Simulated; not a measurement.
The cost of calculations on C4H9NSi

C4H9NSi (SMILES N#CCCC[SiH3]) has 15 atoms, and is taken here as neutral and with spin multiplicity 1. A run at the CCSD(T)/def2-SVP level (133 basis functions) finished in 9.0 s, on 2 threads of an Intel Xeon 6975P-C (Granite Rapids). Every run below took under ten seconds.

Neighbour distances include: Si–C 1.89 Å, C–N 1.16 Å, C–C 1.46 to 1.53 Å, Si–H 1.49 to 1.50 Å. Single points, computed with an electronic-structure code. Each one ran with 2 threads of an Intel Xeon 6975P-C (Granite Rapids).

Method   Basis                       Energy (hartree)  Correlation energy (hartree)  Wall time  Notes
MP2      def2-TZVPP (323 functions)  −501.16287        −0.98727                      7.8 s      10 frozen orbitals
CCSD(T)  def2-SVP (133 functions)    −500.74204        −0.90469                      9.0 s      10 frozen orbitals

No cost ratio is given, since the runs differ in settings.

Another geometry was used too. Neighbour distances include: Si–C 1.91 Å, C–N 1.14 Å, C–C 1.44 to 1.54 Å, Si–H 1.46 Å. Single point, computed with an electronic-structure code. Settings: def2-SVP (133 functions); no search from other starts. r²SCAN-D4 took 1.4 s on 2 threads of an Intel Xeon 6975P-C (Granite Rapids). Result: energy −501.65745 hartree, HOMO–LUMO gap 7.95 eV.

The CCSD(T)/def2-SVP run was launched with:
    dft run input.yaml --threads 2 --pin off --max-ram 5220MiB --events-out events.jsonl --progress --plain --runs-dir runs

Each time is the wall time of a single run on a shared host, where other jobs can slow it. The times of the program are those of a development build of December 2026. Unless noted, its times include a search for a lower state from other starts. The results hold for the settings shown, and need not be converged.
